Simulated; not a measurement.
# GaSi15C15 at 3 levels of theory: results, times and hardware

The system is a supercell of composition GaSi15C15. A run at the HSE06 level (31 atoms, 1×1×1 shifted k mesh) finished in 26 s, on 8 threads of an Intel Xeon Platinum 8488C (Sapphire Rapids), building on an earlier run.

Cell: 31 atoms, edges of 6.188, 6.188 and 10.129 Å, angles of 90°, 90° and 120°, 10.83 Å³ per atom. Single points with forces, computed with an electronic-structure code. Settings: a 1×1×1 shifted k mesh; spin-polarised; total moment held. Each one ran with 8 threads of an Intel Xeon Platinum 8488C (Sapphire Rapids).
- PBE (plane waves to 550 eV with PAW (an earlier set)): 3.5 s; gap 0.63 eV, largest force 0.022 eV/Å, net moment 1.00 μB
- r²SCAN (plane waves to 500 eV with PAW (an earlier set)): 5.5 s; gap 1.07 eV, largest force 0.188 eV/Å, net moment 1.00 μB
- HSE06 (plane waves to 420 eV with PAW (an earlier set); started from an earlier run; also populations, field gradients and analysis of states): 26 s; largest force 0.202 eV/Å

No ratio to PBE is drawn for r²SCAN or HSE06, since the runs differ in settings. At one k point in this cell, the results of HSE06 may be off.

The HSE06 run was launched with `dft run input.yaml --threads 8 --pin off --max-ram 19783MiB --backend cpu --events-out ev --progress --plain --runs-dir out`.

Each time is the wall time of a single run on a shared host, where other jobs can slow it. The program was a development build of December 2026, and later builds may differ in speed. With spin, its times can include a search for a lower state. Gaps lie between the cell's highest filled and lowest empty level on the k mesh. The 1×1×1 mesh is coarse, and a denser one would cost more. The results hold for the settings shown, and need not be converged.
